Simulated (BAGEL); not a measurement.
# C3H4BN at 3 levels of theory: results, times and hardware

C3H4BN (SMILES C#C[BH2-][N+]#C) has 9 atoms, and is taken here as neutral and with spin multiplicity 1. A run at the B3LYP/6-31G* level (78 basis functions) finished in 7.8 s in BAGEL, on 1 thread of an Arm Neoverse V2. Every run below took under ten seconds.

Neighbour distances include: C–N 1.15 Å, C–C 1.20 Å, B–N 1.46 Å, B–C 1.56 Å. Single points, computed with BAGEL 1.2.2. Settings: 6-31G* (78 functions); density fitting with qzvpp-jkfit. Each run used 1 thread of an Arm Neoverse V2.
- HF: 1.3 s; energy −194.95336 hartree, HOMO–LUMO gap 12.25 eV, dipole 7.05 D
- B3LYP: 7.8 s; energy −196.21514 hartree, HOMO–LUMO gap 4.97 eV, dipole 5.94 D
- PBE0: 7.8 s; energy −195.96036 hartree, HOMO–LUMO gap 5.49 eV, dipole 5.98 D

No ratio to HF is drawn for B3LYP or PBE0, because of a very short run.

The B3LYP run was launched with `BAGEL_NUM_THREADS=1 BAGEL input.json > input.out`.

Each time is the wall time of a single run on a shared host, where other jobs can slow it. The results hold for the settings shown, and need not be converged.
